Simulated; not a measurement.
GaGeSiH4Cl: results and run times by method

GaGeSiH4Cl has 8 atoms, and is taken here as neutral and with spin multiplicity 1. A run at the r²SCAN-D4/def2-SVP level (120 basis functions) took 2.4 s, on 2 threads of an Intel Xeon Platinum 8259CL (Cascade Lake).

Neighbour distances include: Ga–Ge 3.02 Å, Ga–Cl 2.21 Å, Ge–Si 2.38 Å, Ge–H 1.63 Å. Single points, computed with an electronic-structure code. Each one ran with 2 threads of an Intel Xeon Platinum 8259CL (Cascade Lake).

Method     Basis                     Energy (hartree)  HOMO–LUMO gap (eV)  Wall time  Notes
r²SCAN-D4  def2-SVP (120 functions)  −4753.12154       1.96                2.4 s      no search from other starts
HF         STO-3G (58 functions)     −4695.03549       –                   2.6 s

No ratio is drawn from the two times, since the runs differ in settings.

The r²SCAN-D4/def2-SVP run was launched with:
    dft run input.yaml --threads 2 --pin off --max-ram 4350MiB --events-out events.jsonl --progress --plain --runs-dir runs

Each time is the wall time of a single run on a host shared with other jobs, which makes it rough. The times of the program are those of a development build of December 2026. Unless noted, its times include a search for a lower state from other starts. Results belong to these settings; their convergence is not shown here.
